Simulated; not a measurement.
# Timings for CHGa2: PBE, CCSDT(Q) and more

CHGa2 has 4 atoms, and is taken here with a charge of +1 and with spin multiplicity 5, which need not be its ground state. A run at the CCSDT(Q)/cc-pVTZ level (130 basis functions) finished in 55 s, on one NVIDIA H100 GPU and 2 threads of an AMD EPYC 7R13 (Zen 3). Every run below took under a minute.

Neighbour distances: Ga–Ga 2.66 Å, Ga–C 1.97 Å, Ga–H 1.83 Å. Single points, run with an electronic-structure code. Settings: unrestricted.

| Method | Basis | Energy (hartree) | Correlation energy (hartree) | Wall time | Hardware | Notes |
| --- | --- | --- | --- | --- | --- | --- |
| LDA | cc-pVTZ (130 functions) | −3881.53023 | – | 20 s | 1 × NVIDIA H100 + 2 threads, AMD EPYC 7R13 (Zen 3) |  |
| PBE | cc-pVTZ (130 functions) | −3887.33436 | – | 12 s | 1 × NVIDIA H100 + 2 threads, AMD EPYC 7R13 (Zen 3) |  |
| r²SCAN | cc-pVTZ (130 functions) | −3887.92313 | – | 12 s | 1 × NVIDIA H100 + 2 threads, AMD EPYC 7R13 (Zen 3) | also forces |
| HF | cc-pVTZ (130 functions) | −3884.59767 | – | 25 s | 1 thread, AMD EPYC 7R13 (Zen 3) |  |
| B3LYP | cc-pVTZ (130 functions) | −3888.06686 | – | 7.5 s | 1 × NVIDIA H100 + 2 threads, AMD EPYC 7R13 (Zen 3) |  |
| PBE0 | cc-pVTZ (130 functions) | −3887.41064 | – | 9.0 s | 1 × NVIDIA H100 + 2 threads, AMD EPYC 7R13 (Zen 3) | also forces |
| ωB97M-V | cc-pVTZ (130 functions) | −3887.73505 | – | 14 s | 1 × NVIDIA H100 + 2 threads, AMD EPYC 7R13 (Zen 3) | also forces |
| B2PLYP | cc-pVTZ (130 functions) | −3887.10026 | – | 14 s | 1 × NVIDIA H100 + 2 threads, AMD EPYC 7R13 (Zen 3) | 29 frozen orbitals |
| RPA@PBE | cc-pVTZ (130 functions) | −3884.92720 | −0.40774 | 8.0 s | 1 × NVIDIA H100 + 2 threads, AMD EPYC 7R13 (Zen 3) | 29 frozen orbitals |
| CCSD(T) | cc-pVDZ (73 functions) | −3884.63204 | −0.18442 | 7.0 s | 1 thread, Arm Neoverse V1 | 29 frozen orbitals; no search from other starts |
| CCSDT(Q) | cc-pVTZ (130 functions) | −3884.81346 | −0.21580 | 55 s | 1 × NVIDIA H100 + 2 threads, AMD EPYC 7R13 (Zen 3) | 29 frozen orbitals |

No ratio to PBE/cc-pVTZ is drawn for the higher levels, because of different hardware or settings or searches for a lower state. The T1 diagnostic reaches 0.081, so coupled cluster is less dependable here than usual.

The CCSDT(Q)/cc-pVTZ run was launched with `dft run in.yaml --threads 2 --pin off --events-out ev --progress --plain --max-ram 24576MiB --backend cuda --devices 0, --max-vram 18GiB`.

Times are wall-clock times, each measured once on a shared host, where other jobs can slow it. Other jobs may have used the GPU too. The times of the program are those of a development build of December 2026. Unless noted, its times include a search for a lower state from other starts. Results belong to these settings; their convergence is not shown here.
